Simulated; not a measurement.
# The cost of calculations on YV

The system is a crystal of composition YV. A run at the HSE06 level (2 atoms, 6×6×6 k mesh) needed 97 s, on 1 thread of an Intel Xeon 6975P-C (Granite Rapids). Every run below took under five minutes.

Cell: 2 atoms, space group Pm-3m, edges of 3.615, 3.615 and 3.616 Å, angles of 90°, 23.63 Å³ per atom. Single points with forces and stress, computed with an electronic-structure code. Each run used 1 thread of an Intel Xeon 6975P-C (Granite Rapids).
- PBE (plane waves to 420 eV with PAW; 14×14×10 mesh; no spin polarisation): 4.6 s; no gap, pressure −5.3 GPa
- r²SCAN (plane waves to 500 eV with PAW; 14×14×10 mesh; no spin polarisation): 11 s; no gap, pressure −5.4 GPa
- HSE06 (plane waves to 420 eV with PAW; 6×6×6 mesh; spin-polarised; also populations): 97 s; no gap, pressure 2.5 GPa, net moment 3.94 μB

No ratio to PBE is drawn for r²SCAN or HSE06, since the runs differ in settings.

The HSE06 run was launched with `dft run input.yaml --threads 1 --pin off --max-ram 2560MiB --backend cpu --events-out ev --progress --plain --runs-dir out`.

Each time is the wall time of a single run on a host shared with other jobs, which makes it rough. The times of the program are those of a development build of December 2026. Some runs may not have reached the lowest state. The results hold for the settings shown, and need not be converged.
